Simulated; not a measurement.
# What r²SCAN and PBE0 cost for C3H7Ga

C3H7Ga has 11 atoms, and is taken here as neutral and with spin multiplicity 3, which need not be its ground state. A run at the PBE0/def2-TZVPD level (228 basis functions) took 17 s, on 2 threads of an Intel Xeon 6975P-C (Granite Rapids). Every run below took under a minute.

Neighbour distances: Ga–C 2.05 Å, C–C 1.52 to 1.53 Å, C–H 1.10 to 1.11 Å. Single point, computed with an electronic-structure code. Settings: def2-TZVPD (228 functions); unrestricted. PBE0 took 17 s on 2 threads of an Intel Xeon 6975P-C (Granite Rapids). Result: energy −2042.93215 hartree.

Another geometry was used too. Neighbour distances: Ga–C 2.16 Å, C–C 1.53 to 1.54 Å, C–H 1.09 to 1.11 Å. Single point, run with an electronic-structure code. Settings: def2-SVP (109 functions); unrestricted; no search from other starts. r²SCAN-D4 took 4.2 s on 2 threads of an Intel Xeon 6975P-C (Granite Rapids). Result: energy −2042.86922 hartree.

The PBE0/def2-TZVPD run was launched with `dft run input.yaml --threads 2 --pin off --max-ram 5220MiB --events-out events.jsonl --progress --plain --runs-dir runs`.

Each time is the wall time of a single run on a shared host, where other jobs can slow it. The times of the program are those of a development build of December 2026. Unless noted, its times include a search for a lower state from other starts. The results hold for the settings shown, and need not be converged.
